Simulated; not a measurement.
How long does CCSD(T) take for C2H5NOZn?

C2H5NOZn (SMILES [NH2][Zn][CH2]C=O) has 10 atoms, and is taken here as neutral and with spin multiplicity 1. A run at the CCSD(T)/def2-TZVPP level (258 basis functions) took 2.7 min, on 4 threads of an AMD EPYC 7B13 (Zen 3). Every run below took under five minutes.

Neighbour distances include: Zn–N 1.81 Å, Zn–C 1.95 Å, C–O 1.21 Å, C–C 1.47 Å. Single points, run with an electronic-structure code. Hardware for each run: 4 threads of an AMD EPYC 7B13 (Zen 3).

Method     Basis                       Energy (hartree)  Correlation energy (hartree)  HOMO–LUMO gap (eV)  Dipole (D)  Wall time  Notes
PBE-D4     def2-TZVPP (258 functions)  −1988.17388       –                             3.79                3.02        2.2 s      also forces
r²SCAN-D4  def2-TZVPP (258 functions)  −1988.55405       –                             4.35                3.13        3.7 s      also forces
B3LYP-D4   def2-TZVPP (258 functions)  −1988.74691       –                             5.82                3.14        4.3 s      also forces
PBE0-D4    def2-TZVPP (258 functions)  −1988.19605       –                             6.34                –           2.8 s
ωB97X-V    def2-TZVPP (258 functions)  −1988.44365       –                             10.79               –           6.5 s
B2PLYP     def2-TZVPP (258 functions)  −1988.23982       –                             –                   –           5.5 s      13 frozen orbitals
MP2        def2-QZVPP (478 functions)  −1987.27321       −1.38192                      –                   –           18 s       13 frozen orbitals
CCSD(T)    def2-TZVPP (258 functions)  −1987.15011       −1.31059                      –                   –           2.7 min    13 frozen orbitals

On like hardware and at like settings, r²SCAN-D4/def2-TZVPP took about 1.7 times as long as PBE-D4/def2-TZVPP, and B3LYP-D4/def2-TZVPP about 2.0 times. No ratio to PBE-D4/def2-TZVPP is drawn for the other higher levels, since the runs differ in settings.

The CCSD(T)/def2-TZVPP run was launched with:
    dft run in.yaml --threads 4 --pin off --events-out ev --progress --plain --max-ram 10444MiB

Each time is the wall time of a single run on a host shared with other jobs, which makes it rough. The program was a development build of December 2026, and later builds may differ in speed. Unless noted, its times include a search for a lower state from other starts. Results belong to these settings; their convergence is not shown here.
